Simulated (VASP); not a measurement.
# What PBE and r²SCAN cost for Be3ZnSe

The system is a crystal of composition Be3ZnSe. A run at the r²SCAN level (5 atoms, 12×12×12 k mesh) took 42 min in VASP, with 1 MPI rank on an Intel Xeon.

Cell: 5 atoms, space group I4mm, edges of 6.163 Å, angles of 147.4°, 147.4° and 46.8°, 13.53 Å³ per atom. Single points with forces and stress, run with VASP 6.6.1. Settings: a 12×12×12 k mesh; no spin polarisation.
- PBE (plane waves to 600 eV with PAW (Be, Se, Zn)): 7.7 min with 1 MPI rank on an AMD EPYC (Zen 5); no gap, pressure 0.2 GPa, largest force 0.029 eV/Å
- r²SCAN (plane waves to 660 eV with PAW (Be, Se, Zn)): 42 min with 1 MPI rank on an Intel Xeon; no gap, pressure −0.6 GPa, largest force 0.116 eV/Å

No ratio is drawn from the two times, since the runs differ in hardware and settings. The time of r²SCAN includes a first step with PBE, which took 10 min.

Each step of the r²SCAN run was launched with `mpirun -np 1 vasp_std > vasp.out`.

Each time is the wall time of a single run on a shared host, where other jobs can slow it. Results belong to these settings; their convergence is not shown here.
